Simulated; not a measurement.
How long does CCSDT(Q) take for CFGe?

CFGe has 3 atoms, and is taken here with a charge of +1 and with spin multiplicity 3, which need not be its ground state. A run at the CCSDT(Q)/cc-pVDZ level (55 basis functions) needed 59 s, on 1 thread of an Arm Neoverse V1.

Neighbour distances: Ge–C 2.00 Å, C–F 1.30 Å. Single points, computed with an electronic-structure code.

Method     Basis                       Energy (hartree)  Correlation energy (hartree)  Wall time  Hardware                                            Notes
PBE        cc-pVDZ (55 functions)      −2214.03421       –                             3.2 s      1 thread, Arm Neoverse V1                           unrestricted
B97M-V     cc-pVDZ (55 functions)      −2214.05201       –                             6.5 s      1 thread, Arm Neoverse V1                           unrestricted
r²SCAN     cc-pVDZ (55 functions)      −2214.40393       –                             4.5 s      1 thread, Arm Neoverse V1                           unrestricted; also forces
HF         cc-pVDZ (55 functions)      −2212.24599       –                             2.2 s      1 thread, Arm Neoverse V1                           unrestricted
B3LYP      cc-pVDZ (55 functions)      −2214.52613       –                             2.2 s      1 thread, Arm Neoverse V1                           unrestricted
CAM-B3LYP  cc-pVDZ (55 functions)      −2214.54989       –                             2.7 s      1 thread, Arm Neoverse V1                           unrestricted
PBE0       cc-pVDZ (55 functions)      −2214.07526       –                             2.8 s      1 thread, Arm Neoverse V1                           unrestricted; also forces
B2PLYP     cc-pVDZ (55 functions)      −2213.95495       –                             4.2 s      1 thread, Arm Neoverse V1                           16 frozen orbitals; unrestricted
MP2        STO-3G (28 functions)       −2186.95015       −0.08375                      0.66 s     1 thread, Arm Neoverse V1                           16 frozen orbitals; unrestricted
RPA@PBE    cc-pVDZ (55 functions)      −2212.75803       −0.56426                      5.0 s      1 thread, Arm Neoverse V1                           16 frozen orbitals; unrestricted
CCSD(T)    cc-pVDZ (55 functions)      −2212.61422       −0.36824                      15 s       1 thread, Arm Neoverse V1                           16 frozen orbitals; unrestricted; also forces
CCSD(T)    def2-TZVPP (110 functions)  −2212.78938       −0.46574                      14 s       1 × NVIDIA H100 + 2 threads, AMD EPYC 7R13 (Zen 3)  16 frozen orbitals; restricted open-shell
CCSDT(Q)   cc-pVDZ (55 functions)      −2212.61762       −0.37163                      59 s       1 thread, Arm Neoverse V1                           16 frozen orbitals; unrestricted

No ratio to PBE/cc-pVDZ is drawn for the higher levels, because of different hardware or settings or searches for a lower state. CCSDT(Q)/cc-pVDZ lies 3.40 millihartree below CCSD(T)/cc-pVDZ. The T1 diagnostic reaches 0.049, so coupled cluster is less dependable here than usual.

The CCSDT(Q)/cc-pVDZ run was launched with:
    dft run in.yaml --threads 1 --pin off --events-out ev --progress --plain --max-ram 2393MiB

Each time is the wall time of a single run on a host shared with other jobs, which makes it rough. Other jobs may have used the GPU too. The times of the program are those of a development build of December 2026. Unless noted, its times include a search for a lower state from other starts. Results belong to these settings; their convergence is not shown here.
